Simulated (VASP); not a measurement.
# How long does r²SCAN take for KIr4?

The system is a crystal of composition KIr4. A run at the r²SCAN level (5 atoms, 8×8×8 k mesh) finished in 16 min in VASP, with 1 MPI rank on an Intel Xeon.

Cell: 5 atoms, space group Fmmm, edges of 6.078, 5.639 and 4.528 Å, angles of 72.5°, 62.2° and 45.3°, 19.49 Å³ per atom. Single points with forces and stress, computed with VASP 6.6.1. Settings: an 8×8×8 k mesh; no spin polarisation.

| Method | Basis | Gap (eV) | Pressure (GPa) | Largest force (eV/Å) | Wall time | Hardware |
| --- | --- | --- | --- | --- | --- | --- |
| PBE | PAW (Ir, K_sv), 500 eV | none | 0.2 | 0.009 | 4.8 min | 1 MPI rank, AMD EPYC (Zen 5) |
| r²SCAN | PAW (Ir, K_sv), 550 eV | none | −3.1 | 0.063 | 16 min | 1 MPI rank, Intel Xeon |

No cost ratio is given, since the runs differ in hardware and settings. The time of r²SCAN includes a first step with PBE, which took 4.9 min.

Each step of the r²SCAN run was launched with `mpirun -np 1 vasp_std > vasp.out`.

Times are wall-clock times, each measured once on a shared host, where other jobs can slow it. The results hold for the settings shown, and need not be converged.
